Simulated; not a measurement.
# How long does PBE0 take for C3H2SZn?

C3H2SZn (SMILES S=CC#[C][ZnH]) has 7 atoms, and is taken here as neutral and with spin multiplicity 3, which need not be its ground state. A run at the PBE0/def2-TZVPD level (226 basis functions) needed 45 s, on 2 threads of an Intel Xeon at 2.5 GHz (Skylake/Cascade Lake).

Neighbour distances include: Zn–C 1.90 Å, C–S 1.63 Å, C–C 1.23 to 1.41 Å, Zn–H 1.53 Å. Single point, run with an electronic-structure code. Settings: def2-TZVPD (226 functions); unrestricted. PBE0 took 45 s on 2 threads of an Intel Xeon at 2.5 GHz (Skylake/Cascade Lake). Result: energy −2292.48124 hartree.

Another geometry was used too. Neighbour distances include: Zn–C 1.93 Å, C–S 1.63 Å, C–C 1.22 to 1.39 Å, Zn–H 1.48 Å. Single point, computed with an electronic-structure code. Settings: def2-SVP (101 functions); unrestricted; no search from other starts. r²SCAN-D4 took 6.6 s on 2 threads of an Intel Xeon at 2.5 GHz (Skylake/Cascade Lake). Result: energy −2292.37969 hartree.

The PBE0/def2-TZVPD run was launched with `dft run input.yaml --threads 2 --pin off --max-ram 4350MiB --events-out events.jsonl --progress --plain --runs-dir runs`.

Each time is the wall time of a single run on a shared host, where other jobs can slow it. The program was a development build of December 2026, and later builds may differ in speed. Unless noted, its times include a search for a lower state from other starts. Results belong to these settings; their convergence is not shown here.
